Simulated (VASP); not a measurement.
# Timings for TmH2: PBE, r²SCAN and more

The system is a crystal of composition TmH2. A run at the r²SCAN level (3 atoms, 10×10×10 k mesh) took 8.0 min in VASP, with 1 MPI rank on an Intel Xeon. Every run below took under ten minutes.

Cell: 3 atoms, space group Fm-3m, edges of 3.599 Å, angles of 60°, 10.99 Å³ per atom. Single points, computed with VASP 6.6.1. Settings: a 10×10×10 k mesh.

| Method | Basis | Gap (eV) | Pressure (GPa) | Net moment (μB) | Wall time | Hardware | Notes |
| --- | --- | --- | --- | --- | --- | --- | --- |
| LDA+U | PAW (H, Tm), 600 eV | none | 1.5 | – | 60 s | 1 MPI rank, Intel Xeon | U = 6 eV on Tm; no spin polarisation |
| PBE+U | PAW (H, Tm), 600 eV | none | 11.7 | 1.08 | 2.4 min | 1 MPI rank, Intel Xeon 6975P-C (Granite Rapids) | U = 6 eV on Tm; spin-polarised; also populations |
| r²SCAN | PAW (H, Tm), 800 eV | none | 4.3 | 1.44 | 8.0 min | 1 MPI rank, Intel Xeon | spin-polarised; also populations and fields on a grid |

No ratio to PBE+U is drawn for r²SCAN, since the runs differ in hardware and settings. The time of r²SCAN includes a first step with PBE, which took 3.1 min.

Each step of the r²SCAN run was launched with `mpirun -np 1 vasp_std > vasp.out`.

Each time is the wall time of a single run on a shared host, where other jobs can slow it. Some runs may not have reached the lowest state. The results hold for the settings shown, and need not be converged.
